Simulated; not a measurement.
# The cost of calculations on NbSi15O32

The system is a supercell of composition NbSi15O32. A run at the HSE06 level (48 atoms, 1×1×1 k mesh) needed 33 s, on 8 threads of an Intel Xeon 6975P-C (Granite Rapids), building on an earlier run. Every run below took under a minute.

Cell: 48 atoms, edges of 10.098 Å, angles of 119.6°, 119.6° and 90.7°, 15.27 Å³ per atom. Single points with forces, run with an electronic-structure code. Settings: spin-polarised; total moment held.
- PBE (plane waves to 420 eV with PAW (an earlier set); 2×2×2 shifted mesh; started from an earlier run; also populations, field gradients and analysis of states): 18 s on 8 threads of an Intel Xeon 6975P-C (Granite Rapids); gap 0.58 eV, largest force 0.097 eV/Å, net moment 1.00 μB
- r²SCAN (plane waves to 500 eV with PAW (an earlier set); 1×1×1 mesh): 8.1 s on 8 threads of an Intel Xeon 6975P-C (Granite Rapids); gap 1.04 eV, largest force 0.463 eV/Å, net moment 1.00 μB
- HSE06 (plane waves to 420 eV with PAW (an earlier set); 1×1×1 mesh; started from an earlier run; also populations, field gradients and analysis of states): 33 s on 8 threads of an Intel Xeon 6975P-C (Granite Rapids); gap 2.39 eV, largest force 0.529 eV/Å, net moment 1.00 μB
- HSE06 (plane waves to 420 eV with PAW (an earlier set); 1×1×1 mesh; started from an earlier run; also populations, field gradients and analysis of states): 54 s on one NVIDIA H100 GPU and 2 threads of an AMD EPYC 7R13 (Zen 3); gap 2.38 eV, largest force 0.529 eV/Å, net moment 1.00 μB

No ratio to PBE is drawn for r²SCAN, HSE06 (CPU) or HSE06 (GPU), since the runs differ in hardware or settings.

The HSE06 (CPU) run was launched with `dft run input.yaml --threads 8 --pin off --max-ram 19783MiB --backend cpu --events-out ev --progress --plain --runs-dir out`.

Times are wall-clock times, each measured once on a host shared with other jobs, which makes it rough. Other jobs may have used the GPU too. The times of the program are those of a development build of December 2026. With spin, its times can include a search for a lower state. Gaps lie between the cell's highest filled and lowest empty level on the k mesh. The 1×1×1 mesh is coarse, and a denser one would cost more. The results hold for the settings shown, and need not be converged.
